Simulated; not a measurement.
# InSiNH5 at 3 levels of theory: results, times and hardware

InSiNH5 (SMILES [NH3+][SiH2][In]) has 8 atoms, and is taken here with a charge of +1 and with spin multiplicity 1. A run at the CCSD(T)/def2-TZVP level (148 basis functions) took 17 s, on 1 thread of an Intel Xeon 6975P-C (Granite Rapids).

Neighbour distances: In–Si 3.08 Å, Si–N 1.99 Å, Si–H 1.50 Å, N–H 1.03 Å. Single points, computed with an electronic-structure code. Settings: core potential. Hardware for each run: 1 thread of an Intel Xeon 6975P-C (Granite Rapids).
- PBE0 (def2-TZVPD, 181 functions; also forces): 5.1 s; energy −537.02719 hartree, HOMO–LUMO gap 4.02 eV
- CCSD(T) (def2-TZVP, 148 functions; 10 frozen orbitals): 17 s; energy −535.99474 hartree, correlation energy −0.63626 hartree

No ratio is drawn from the two times, since the runs differ in settings.

Another geometry was used too. Neighbour distances: In–Si 3.01 Å, Si–N 2.09 Å, Si–H 1.49 Å, N–H 1.02 Å. Single point, computed with an electronic-structure code. Settings: def2-SVP (83 functions); no search from other starts; core potential. r²SCAN-D4 took 1.0 s on 1 thread of an Intel Xeon 6975P-C (Granite Rapids). Result: energy −537.04701 hartree, HOMO–LUMO gap 2.99 eV.

The CCSD(T)/def2-TZVP run was launched with `dft run input.yaml --threads 1 --pin off --max-ram 2610MiB --events-out events.jsonl --progress --plain --runs-dir runs`.

Each time is the wall time of a single run on a shared host, where other jobs can slow it. The program was a development build of December 2026, and later builds may differ in speed. Unless noted, its times include a search for a lower state from other starts. Results belong to these settings; their convergence is not shown here.
